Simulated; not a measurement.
# K5H5: results and run times by method

K5H5 has 10 atoms, and is taken here as neutral and with spin multiplicity 1. A run at the CCSD(T)/def2-SVP level (145 basis functions) needed 41 s, on 4 threads of an Arm Neoverse V1, building on an earlier run.

Neighbour distances: K–K 3.69 to 4.59 Å, K–H 2.41 to 2.68 Å. Single points, computed with an electronic-structure code. Settings: no search from other starts. Hardware for each run: 4 threads of an Arm Neoverse V1.

| Method | Basis | Energy (hartree) | Correlation energy (hartree) | HOMO–LUMO gap (eV) | Wall time | Notes |
| --- | --- | --- | --- | --- | --- | --- |
| LDA | def2-TZVP (195 functions) | −2993.84658 | – | 2.62 | 2.6 s | started from an earlier run |
| PBE-D4 | def2-TZVP (195 functions) | −3001.49412 | – | 2.49 | 6.0 s | started from an earlier run |
| B97M-V | def2-TZVP (195 functions) | −3001.87900 | – | 2.87 | 28 s | started from an earlier run |
| r²SCAN-D4 | def2-TZVP (195 functions) | −3002.40889 | – | 3.26 | 14 s | started from an earlier run |
| HF | 6-31G (145 functions) | −2998.46004 | – | 7.21 | 2.8 s |  |
| B3LYP-D4 | def2-TZVP (195 functions) | −3002.70633 | – | 3.59 | 9.5 s | started from an earlier run |
| r²SCAN0-D4 | def2-TZVP (195 functions) | −3002.41627 | – | 4.43 | 16 s | started from an earlier run |
| r²SCANh-D4 | def2-TZVP (195 functions) | −3002.41163 | – | 3.73 | 18 s | started from an earlier run |
| PBE-QIDH | def2-TZVP (195 functions) | −3001.22505 | – | – | 13 s | 25 frozen orbitals; started from an earlier run |
| MP2 | def2-TZVP (195 functions) | −2999.53631 | −0.90182 | – | 6.0 s | 25 frozen orbitals; started from an earlier run |
| RPA@PBE | def2-TZVP (195 functions) | −3000.08092 | −1.48258 | – | 11 s | 25 frozen orbitals; started from an earlier run |
| CCSD(T) | def2-SVP (145 functions) | −2998.64985 | −0.39932 | – | 41 s | 25 frozen orbitals; started from an earlier run |

No ratio to PBE-D4/def2-TZVP is drawn for the higher levels, because of different settings or a start from an earlier run.

The CCSD(T)/def2-SVP run was launched with `dft run in.yaml --threads 4 --pin off --events-out ev --progress --plain --max-ram 3916MiB`.

Each time is the wall time of a single run on a host shared with other jobs, which makes it rough. The times of the program are those of a development build of December 2026. Results belong to these settings; their convergence is not shown here.
